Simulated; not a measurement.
What PBE and CCSDT(Q) cost for CCuO

CCuO has 3 atoms, and is taken here with a charge of +1 and with spin multiplicity 5, which need not be its ground state. A run at the CCSDT(Q)/def2-SVP level (59 basis functions) finished in 22 s, on one NVIDIA H100 GPU and 2 threads of an AMD EPYC 7R13 (Zen 3).

Neighbour distances: Cu–C 2.20 Å, C–O 1.11 Å. Single points, computed with an electronic-structure code. Settings: def2-SVP (59 functions); unrestricted.

Method    Energy (hartree)  Correlation energy (hartree)  Wall time  Hardware                                            Notes
BLYP      −1752.90458       –                             39 s       1 thread, AMD EPYC 7R13 (Zen 3)
PBE       −1752.45357       –                             43 s       1 thread, AMD EPYC 7R13 (Zen 3)
r²SCAN    −1752.75529       –                             79 s       1 thread, AMD EPYC 7R13 (Zen 3)                     also forces
HF        −1750.82594       –                             12 s       1 thread, AMD EPYC 7R13 (Zen 3)
B3LYP     −1752.86248       –                             32 s       1 thread, AMD EPYC 7R13 (Zen 3)
PBE0      −1752.45513       –                             22 s       1 thread, AMD EPYC 7R13 (Zen 3)                     also forces
ωB97M-V   −1752.68799       –                             97 s       1 thread, AMD EPYC 7R13 (Zen 3)                     also forces
B2PLYP    −1752.37417       –                             18 s       1 thread, AMD EPYC 7R13 (Zen 3)                     11 frozen orbitals
RPA@PBE   −1751.48414       −0.89070                      86 s       1 thread, AMD EPYC 7R13 (Zen 3)                     11 frozen orbitals
CCSD(T)   −1751.26631       −0.46757                      1.7 min    1 thread, AMD EPYC 7R13 (Zen 3)                     11 frozen orbitals; also forces
CCSDT(Q)  −1751.26882       −0.47008                      22 s       1 × NVIDIA H100 + 2 threads, AMD EPYC 7R13 (Zen 3)  11 frozen orbitals

No ratio to PBE is drawn for the higher levels, because of different hardware or settings or searches for a lower state. Some correlated runs don't start from the lowest Hartree–Fock determinant. CCSDT(Q) lies 2.51 millihartree below CCSD(T). The T1 diagnostic reaches 0.046, so coupled cluster is less dependable here than usual.

The CCSDT(Q) run was launched with:
    dft run in.yaml --threads 2 --pin off --events-out ev --progress --plain --max-ram 16896MiB --backend cuda --devices 0, --max-vram 18GiB

Each time is the wall time of a single run on a shared host, where other jobs can slow it. Other jobs may have used the GPU too. The times of the program are those of a development build of December 2026. Unless noted, its times include a search for a lower state from other starts. The results hold for the settings shown, and need not be converged.
